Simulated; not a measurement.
# MgLa4 at 2 levels of theory: results, times and hardware

The system is a periodic cell of composition MgLa4. A run at the r²SCAN level (25 atoms, 3×3×3 k mesh) needed 24 s, on 8 threads of an Arm Neoverse V1.

Cell: 25 atoms, space group I4/mmm, edges of 8.509, 8.509 and 13.461 Å, angles of 108.4°, 108.4° and 90°, 34.87 Å³ per atom. Single point with forces, stress and fields on a grid, computed with an electronic-structure code. Settings: plane waves to 420 eV with PAW; a 3×3×3 k mesh; no spin polarisation. PBE took 12 s on 8 threads of an Intel Xeon Platinum 8488C (Sapphire Rapids). Result: no gap, pressure 0.0 GPa, largest force 0.041 eV/Å.

Another cell: 25 atoms, space group I4/mmm, edges of 8.566, 8.566 and 13.389 Å, angles of 108.7°, 108.7° and 90°, 35.04 Å³ per atom. Single point with forces and stress, computed with an electronic-structure code. Settings: plane waves to 500 eV with PAW; a 3×3×3 k mesh; no spin polarisation. r²SCAN took 24 s on 8 threads of an Arm Neoverse V1. Result: no gap, pressure 0.0 GPa, largest force 0.052 eV/Å.

The r²SCAN run was launched with `dft run input.yaml --threads 8 --pin off --max-ram 14336MiB --backend cpu --events-out ev --progress --plain --runs-dir out`.

Each time is the wall time of a single run on a shared host, where other jobs can slow it. The times of the program are those of a development build of December 2026. The results hold for the settings shown, and need not be converged.
